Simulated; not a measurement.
# BSiH3Br: results and run times by method

BSiH3Br has 6 atoms, and is taken here with a charge of −1 and with spin multiplicity 1. A run at the CCSD(T)/def2-SVPD level (109 basis functions) took 5.1 s, on 2 threads of an Intel Xeon 6975P-C (Granite Rapids).

Neighbour distances: Si–Br 2.43 Å, B–Si 1.93 Å, Si–H 1.76 Å, B–H 1.22 to 1.35 Å. Single points, run with an electronic-structure code. Each run used 2 threads of an Intel Xeon 6975P-C (Granite Rapids).
- PBE0 (def2-TZVPD, 164 functions; also forces): 2.0 s; energy −2889.91317 hartree, HOMO–LUMO gap 4.32 eV
- MP2 (def2-TZVPPD, 193 functions; 15 frozen orbitals): 2.4 s; energy −2888.34403 hartree, correlation energy −0.52753 hartree
- CCSD(T) (def2-SVPD, 109 functions; 15 frozen orbitals): 5.1 s; energy −2887.87820 hartree, correlation energy −0.50026 hartree

No ratio to PBE0/def2-TZVPD is drawn for MP2/def2-TZVPPD or CCSD(T)/def2-SVPD, since the runs differ in settings.

The CCSD(T)/def2-SVPD run was launched with `dft run input.yaml --threads 2 --pin off --max-ram 4350MiB --events-out events.jsonl --progress --plain --runs-dir runs`.

Each time is the wall time of a single run on a host shared with other jobs, which makes it rough. The program was a development build of December 2026, and later builds may differ in speed. Unless noted, its times include a search for a lower state from other starts. Results belong to these settings; their convergence is not shown here.
